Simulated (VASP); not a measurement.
# The cost of calculations on K2NaBiF6

The system is a crystal of composition K2NaBiF6. A run at the r²SCAN-D3(BJ) level (10 atoms, 6×6×6 k mesh) took 25 min in VASP, with 1 MPI rank on an Intel Xeon.

Cell: 10 atoms, space group I4mm, edges of 6.380, 6.318 and 6.380 Å, angles of 60.3°, 59.4° and 60.3°, 18.18 Å³ per atom. Single points with forces and stress, run with VASP 6.6.1. Settings: a 6×6×6 k mesh; no spin polarisation.

| Method | Basis | Gap (eV) | Pressure (GPa) | Largest force (eV/Å) | Wall time | Hardware |
| --- | --- | --- | --- | --- | --- | --- |
| PBEsol | PAW (Bi_d, F, K_sv, Na_pv), 520 eV | 4.75 | 0.0 | 0.034 | 12 min | 1 MPI rank, Intel Xeon Platinum 8259CL (Cascade Lake) |
| r²SCAN-D3(BJ) | PAW (Bi_d, F, K_sv, Na_pv), 660 eV | 5.35 | −0.9 | 0.193 | 25 min | 1 MPI rank, Intel Xeon |

No ratio is drawn from the two times, since the runs differ in hardware and settings. The time of r²SCAN-D3(BJ) includes a first step with PBE, which took 8.1 min.

Each step of the r²SCAN-D3(BJ) run was launched with `mpirun -np 1 vasp_std > vasp.out`.

Each time is the wall time of a single run on a host shared with other jobs, which makes it rough. Gaps are read on the k mesh, which can miss the band edges. Results belong to these settings; their convergence is not shown here.
